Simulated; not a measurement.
# How long does r²SCAN take for C4H9F?

C4H9F has 14 atoms, and is taken here with a charge of −1 and with spin multiplicity 2. A run at the r²SCAN/6-31++G** level (144 basis functions) took 16 s, on 4 threads of an Arm Neoverse V1.

Neighbour distances: C–F 1.39 Å, C–C 1.51 to 1.52 Å, C–H 1.09 to 1.10 Å. Single points with forces, run with an electronic-structure code. Hardware for each run: 4 threads of an Arm Neoverse V1.

| Method | Basis | Energy (hartree) | Wall time | Notes |
| --- | --- | --- | --- | --- |
| BLYP-D3(BJ)-ATM | pcseg-2 (276 functions) | −257.64930 | 41 s | restricted open-shell |
| r²SCAN | 6-31++G** (144 functions) | −257.53377 | 16 s | unrestricted |

No ratio is drawn from the two times, since the runs differ in settings.

The r²SCAN/6-31++G** run was launched with `dft run in.yaml --threads 4 --pin off --events-out ev --progress --plain --max-ram 10444MiB`.

Each time is the wall time of a single run on a host shared with other jobs, which makes it rough. The times of the program are those of a development build of December 2026. Unless noted, its times include a search for a lower state from other starts. Results belong to these settings; their convergence is not shown here.
